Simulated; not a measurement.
B6F3: results and run times by method

B6F3 has 9 atoms, and is taken here with a charge of +1 and with spin multiplicity 3, which need not be its ground state. A run at the PBE0-D4/def2-TZVP level (279 basis functions) finished in 12 s, on 4 threads of an Arm Neoverse V2. Every run below took under a minute.

Neighbour distances: B–F 1.30 to 1.33 Å, B–B 1.54 to 2.04 Å. Single points, computed with an electronic-structure code. Settings: def2-TZVP (279 functions); unrestricted; no search from other starts. Hardware for each run: 4 threads of an Arm Neoverse V2.

Method   Energy (hartree)  Wall time  Notes
PBE-D4   −447.97501        5.5 s      started from an earlier run
B97M-V   −448.45334        18 s       started from an earlier run
PBE0-D4  −447.97860        12 s

No ratio to PBE-D4 is drawn for B97M-V or PBE0-D4, because of different settings or a start from an earlier run.

The PBE0-D4 run was launched with:
    dft run in.yaml --threads 4 --pin off --events-out ev --progress --plain --max-ram 4787MiB

Times are wall-clock times, each measured once on a shared host, where other jobs can slow it. The times of the program are those of a development build of December 2026. The results hold for the settings shown, and need not be converged.
